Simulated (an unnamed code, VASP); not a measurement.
# How long does HSE06 take for AgSbSe2?

The system is a crystal of composition AgSbSe2. A relaxation of cell and atoms at the HSE06 level (4 atoms, 4×4×4 k mesh) took 54 min in VASP, with 4 MPI ranks on an AMD EPYC 9R14 (Zen 4).

Starting cell: 4 atoms, space group P4/mmm, edges of 4.047, 4.047 and 5.741 Å, angles of 90°, 23.51 Å³ per atom. Relaxation of cell and atoms, run with VASP 6.6.1. Settings: plane waves to 500 eV with PAW (Ag, Sb, Se); a 4×4×4 k mesh; no spin polarisation. HSE06 took 54 min with 4 MPI ranks on an AMD EPYC 9R14 (Zen 4). Result: relaxed volume 23.08 Å³/atom, no gap.

The time of HSE06 includes a first relaxation with PBE, which took 25 s.

Another cell: 4 atoms, space group P4/mmm, edges of 4.095, 4.095 and 5.780 Å, angles of 90°, 24.23 Å³ per atom. Single point with forces, stress, Bader charges and fields on a grid, run with the unnamed code. Settings: plane waves to 420 eV with PAW; an 8×8×6 k mesh; no spin polarisation; PBE. Result: no gap, pressure −0.6 GPa.

Each step of the HSE06 run was launched with `mpirun -np 4 vasp_std > vasp.out`.

Times are wall-clock times, each measured once on a shared host, where other jobs can slow it. The unnamed code was a development build of December 2026. Results belong to these settings; their convergence is not shown here.
